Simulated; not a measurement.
# How long does B3LYP take for C3H3F3?

C3H3F3 (SMILES C=C(F)C(F)F) has 9 atoms, and is taken here as neutral and with spin multiplicity 3, which need not be its ground state. A run at the B3LYP/6-31G* level (96 basis functions) took 11 s, on 1 thread of an Intel Xeon Platinum 8375C (Ice Lake). Every run below took under a minute.

Neighbour distances: C–F 1.33 to 1.35 Å, C–C 1.32 to 1.49 Å, C–H 1.08 to 1.09 Å. Single points, run with an electronic-structure code. Settings: unrestricted. Hardware for each run: 1 thread of an Intel Xeon Platinum 8375C (Ice Lake).

| Method | Basis | Energy (hartree) | Wall time |
| --- | --- | --- | --- |
| HF | 3-21G (60 functions) | −411.24392 | 1.4 s |
| B3LYP | 6-31G* (96 functions) | −415.43660 | 11 s |

No ratio is drawn from the two times, since the runs differ in settings.

The B3LYP/6-31G* run was launched with `dft run run.yaml --threads 1 --pin off --max-ram 2610MiB --events-out events.jsonl --progress --plain --runs-dir runs`.

Times are wall-clock times, each measured once on a shared host, where other jobs can slow it. The program was a development build of December 2026, and later builds may differ in speed. Unless noted, its times include a search for a lower state from other starts. Results belong to these settings; their convergence is not shown here.
